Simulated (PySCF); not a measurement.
# What LDA and PBE0 cost for C5H11NOSi

C5H11NOSi (SMILES CC(=O)N1CCC[SiH2]1) has 19 atoms, and is taken here as neutral and with spin multiplicity 1. An NMR calculation at the PBE0/pcSseg-1 level (198 basis functions) took 28 s in PySCF, on 1 thread of an Intel Xeon Platinum 8259CL (Cascade Lake). Every run below took under a minute.

Neighbour distances include: Si–N 1.76 Å, Si–C 1.91 Å, C–O 1.22 Å, C–N 1.34 to 1.44 Å. NMR calculations, run with PySCF 2.14.0 (with in-house routines). Settings: pcSseg-1 (198 functions); density fitting.
- LDA: 33 s on 1 thread of an Arm Neoverse V2; mean C shielding 124.6 ppm, mean H shielding 28.58 ppm, HOMO–LUMO gap 5.19 eV
- PBE0: 28 s on 1 thread of an Intel Xeon Platinum 8259CL (Cascade Lake); mean C shielding 129.2 ppm, mean H shielding 29.17 ppm, HOMO–LUMO gap 7.77 eV

No cost ratio is given, since the runs differ in hardware and settings.

Times are wall-clock times, each measured once on a shared host, where other jobs can slow it. The results hold for the settings shown, and need not be converged.
